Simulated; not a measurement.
# Timings for CH6OSSi2: PBE, CCSD(T) and more

CH6OSSi2 (SMILES [SiH3]OC1[SiH2]S1) has 11 atoms, and is taken here as neutral and with spin multiplicity 1. A run at the CCSD(T)/def2-TZVPP level (272 basis functions) needed 3.5 min, on 4 threads of an Arm Neoverse V1.

Neighbour distances include: Si–S 2.09 Å, Si–O 1.65 Å, C–S 1.85 Å, Si–C 1.87 Å. Single points, run with an electronic-structure code. Each one ran with 4 threads of an Arm Neoverse V1.

| Method | Basis | Energy (hartree) | Correlation energy (hartree) | HOMO–LUMO gap (eV) | Dipole (D) | Wall time | Notes |
| --- | --- | --- | --- | --- | --- | --- | --- |
| PBE-D4 | def2-TZVPP (272 functions) | −1093.61021 | – | 4.66 | 1.88 | 3.5 s | also forces |
| r²SCAN-D4 | def2-TZVPP (272 functions) | −1094.07052 | – | 5.16 | 2.02 | 7.0 s | also forces |
| PBE0-D4 | def2-TZVPP (272 functions) | −1093.70352 | – | 6.65 | – | 4.8 s |  |
| ωB97M-V | def2-TZVPP (272 functions) | −1094.09774 | – | 10.56 | 2.13 | 17 s | also forces |
| ωB97X-V | def2-TZVPP (272 functions) | −1094.02018 | – | 10.96 | – | 12 s |  |
| B2PLYP | def2-TZVPP (272 functions) | −1093.75254 | – | – | – | 8.5 s | 17 frozen orbitals |
| MP2 | def2-QZVPP (504 functions) | −1092.63274 | −0.88370 | – | – | 30 s | 17 frozen orbitals |
| CCSD(T) | def2-TZVPP (272 functions) | −1092.62443 | −0.91037 | – | – | 3.5 min | 17 frozen orbitals |

With matching settings and hardware, r²SCAN-D4/def2-TZVPP took about 2.0 times as long as PBE-D4/def2-TZVPP, and ωB97M-V/def2-TZVPP about 4.8 times. No ratio to PBE-D4/def2-TZVPP is drawn for the other higher levels, since the runs differ in settings.

The CCSD(T)/def2-TZVPP run was launched with `dft run in.yaml --threads 4 --pin off --events-out ev --progress --plain --max-ram 10444MiB`.

Each time is the wall time of a single run on a host shared with other jobs, which makes it rough. The program was a development build of December 2026, and later builds may differ in speed. Unless noted, its times include a search for a lower state from other starts. The results hold for the settings shown, and need not be converged.
